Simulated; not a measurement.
# Pt5Cu: results and run times by method

Pt5Cu has 6 atoms, and is taken here with a charge of −1 and with spin multiplicity 1. A run at the RPA@PBE/def2-TZVPD level (263 basis functions) needed 1.8 min, on 4 threads of an Intel Xeon 6975P-C (Granite Rapids), building on an earlier run.

Neighbour distances: Pt–Pt 2.49 to 2.72 Å, Pt–Cu 2.46 Å. Single points, computed with an electronic-structure code. Settings: def2-TZVPD (263 functions); no search from other starts; core potential; started from an earlier run. Hardware for each run: 4 threads of an Intel Xeon 6975P-C (Granite Rapids).

| Method | Energy (hartree) | Correlation energy (hartree) | HOMO–LUMO gap (eV) | Wall time | Notes |
| --- | --- | --- | --- | --- | --- |
| PBE-D4 | −2237.49641 | – | 0.02 | 5.5 s | also forces |
| r²SCAN-D4 | −2237.71056 | – | 0.14 | 9.0 s |  |
| B3LYP-D4 | −2237.69818 | – | 1.45 | 12 s |  |
| PBE0-D4 | −2237.12997 | – | 1.84 | 14 s |  |
| ωB97M-V | −2236.79208 | – | 5.65 | 1.8 min |  |
| MP2 | −2233.89686 | −2.93095 | – | 2.0 min | 9 frozen orbitals |
| RPA@PBE | −2234.38243 | −3.68081 | – | 1.8 min | 9 frozen orbitals |

No ratio to PBE-D4 is drawn for the higher levels, since the runs differ in settings.

The RPA@PBE run was launched with `dft run in.yaml --threads 4 --pin off --events-out ev --progress --plain --max-ram 4787MiB`.

Each time is the wall time of a single run on a host shared with other jobs, which makes it rough. The program was a development build of December 2026, and later builds may differ in speed. The results hold for the settings shown, and need not be converged.
